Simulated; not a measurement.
# Ge13F20: results and run times by method

Ge13F20 has 33 atoms, and is taken here with a charge of −1 and with spin multiplicity 2. A run at the PBE0-D4/def2-TZVP level (1244 basis functions) took 23 s, on one NVIDIA H100 GPU and 11 threads of an AMD EPYC 7R13 (Zen 3). Every run below took under a minute.

Neighbour distances: Ge–Ge 2.47 to 2.50 Å, Ge–F 1.75 to 1.86 Å. Single points, computed with an electronic-structure code. Settings: def2-TZVP (1244 functions); unrestricted; no search from other starts; density fitting. Each one ran with one NVIDIA H100 GPU and 11 threads of an AMD EPYC 7R13 (Zen 3).

| Method | Energy (hartree) | Wall time | Notes |
| --- | --- | --- | --- |
| PBE-D4 | −28994.19207 | 14 s | started from an earlier run |
| PBE0-D4 | −28994.78937 | 23 s |  |
| r²SCANh-D4 | −28998.92021 | 28 s | started from an earlier run |

No ratio to PBE-D4 is drawn for PBE0-D4 or r²SCANh-D4, because of different settings or a start from an earlier run.

The PBE0-D4 run was launched with `dft run in.yaml --threads 11 --pin off --events-out ev --progress --plain --max-ram 174080MiB --backend cuda --devices 0, --max-vram 75GiB`.

Each time is the wall time of a single run on a host shared with other jobs, which makes it rough. The program was a development build of December 2026, and later builds may differ in speed. The results hold for the settings shown, and need not be converged.
